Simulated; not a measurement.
# What r²SCAN and PBE0 cost for CH5MgSi

CH5MgSi has 8 atoms, and is taken here with a charge of −1 and with spin multiplicity 1. A geometry optimisation at the PBE0-D4/def2-TZVPD level (160 basis functions) needed 79 s, on 2 threads of an Arm Neoverse V1. Every run below took under five minutes.

Neighbour distances: Mg–Si 2.49 Å, Si–C 1.80 Å, Si–H 1.55 Å, C–H 1.09 Å. No bond of normal length joins CH4MgSi and H, which come within 2.25 Å. Single points, run with an electronic-structure code. Each run used 2 threads of an Arm Neoverse V1.
- r²SCAN-D4 (def2-SVPD, 105 functions; no search from other starts): 2.1 s; energy −530.33404 hartree
- HF (STO-3G, 28 functions): 0.10 s; energy −522.59200 hartree

No cost ratio is given, since the runs differ in settings.

Neighbour distances at the start: Mg–Si 2.42 Å, Si–C 1.80 Å, Si–H 1.52 to 1.60 Å, C–H 1.10 to 1.11 Å. No bond of normal length joins CH4MgSi and H, which come within 2.24 Å. Geometry optimisation, run with an electronic-structure code. Settings: def2-TZVPD (160 functions). PBE0-D4 took 79 s on 2 threads of an Arm Neoverse V1. Result: energy −530.40818 hartree.

The PBE0-D4/def2-TZVPD run was launched with `dft run in.yaml --threads 2 --pin off --events-out ev --progress --plain --max-ram 4352MiB`.

Times are wall-clock times, each measured once on a host shared with other jobs, which makes it rough. The program was a development build of December 2026, and later builds may differ in speed. Unless noted, its times include a search for a lower state from other starts. The results hold for the settings shown, and need not be converged.
